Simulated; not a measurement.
# Ge2Si2H10 at 2 levels of theory: results, times and hardware

Ge2Si2H10 (SMILES [SiH3][GeH]([SiH3])[GeH3]) has 14 atoms, and is taken here as neutral and with spin multiplicity 3, which need not be its ground state. A run at the PBE0/def2-SVPD level (204 basis functions) finished in 4.0 min, on 2 threads of an Intel Xeon at 2.5 GHz (Skylake/Cascade Lake). Every run below took under five minutes.

Neighbour distances: Ge–Ge 2.44 Å, Ge–Si 2.39 Å, Ge–H 1.54 to 1.55 Å, Si–H 1.49 Å. Single point, computed with an electronic-structure code. Settings: def2-SVPD (204 functions); unrestricted. PBE0 took 4.0 min on 2 threads of an Intel Xeon at 2.5 GHz (Skylake/Cascade Lake). Result: energy −4737.32054 hartree.

Another geometry was used too. Neighbour distances: Ge–Ge 2.41 Å, Ge–Si 2.36 Å, Ge–H 1.51 to 1.53 Å, Si–H 1.46 Å. Single point, computed with an electronic-structure code. Settings: def2-SVP (150 functions); unrestricted; no search from other starts. r²SCAN-D4 took 19 s on 2 threads of an Intel Xeon at 2.5 GHz (Skylake/Cascade Lake). Result: energy −4738.01536 hartree.

The PBE0/def2-SVPD run was launched with `dft run input.yaml --threads 2 --pin off --max-ram 5220MiB --events-out events.jsonl --progress --plain --runs-dir runs`.

Times are wall-clock times, each measured once on a shared host, where other jobs can slow it. The program was a development build of December 2026, and later builds may differ in speed. Unless noted, its times include a search for a lower state from other starts. The results hold for the settings shown, and need not be converged.
